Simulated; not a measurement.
# MoPb3O5Cl2: results and run times by method

The system is a periodic cell of composition MoPb3O5Cl2. A run at the HSE06 level (22 atoms, 2×2×2 k mesh) needed 1.9 min, on 6 threads of an AMD EPYC 9R45 (Zen 5). Every run below took under five minutes.

Cell: 22 atoms, space group Cmcm, edges of 7.164, 7.164 and 11.044 Å, angles of 90°, 90° and 133.9°, 18.56 Å³ per atom. Single points with forces, stress, DOS, Bader charges, populations and fields on a grid, run with an electronic-structure code. Settings: no spin polarisation. Each run used 6 threads of an AMD EPYC 9R45 (Zen 5).
- r²SCAN (plane waves to 500 eV with PAW (an earlier set); 6×6×4 mesh; also bands on a path): 46 s; gap 2.15 eV, pressure 0.0 GPa, largest force 0.005 eV/Å
- HSE06 (plane waves to 420 eV with PAW (an earlier set); 2×2×2 mesh; also bands on a path): 1.9 min; gap 2.82 eV, pressure −0.6 GPa, largest force 0.834 eV/Å
- PBE0 (plane waves to 420 eV with PAW (an earlier set); 2×2×2 mesh): 55 s; gap 3.53 eV, pressure −0.6 GPa, largest force 0.845 eV/Å

No ratio to r²SCAN is drawn for HSE06 or PBE0, since the runs differ in settings.

Starting cell: 22 atoms, space group Cmcm, edges of 7.129, 7.129 and 11.012 Å, angles of 90°, 90° and 133.8°, 18.36 Å³ per atom. Relaxation of cell and atoms, computed with an electronic-structure code. Settings: plane waves to 500 eV with PAW (an earlier set); a 6×6×2 k mesh; no spin polarisation. r²SCAN took 55 s on 6 threads of an AMD EPYC 9R45 (Zen 5). Result: relaxed volume 18.56 Å³/atom, gap 2.15 eV.

The HSE06 run was launched with `dft run input.yaml --threads 6 --pin off --max-ram 14336MiB --backend cpu --events-out ev --progress --plain --runs-dir out`.

Each time is the wall time of a single run on a shared host, where other jobs can slow it. The times of the program are those of a development build of December 2026. Gaps are read on the k mesh, which can miss the band edges. The results hold for the settings shown, and need not be converged.
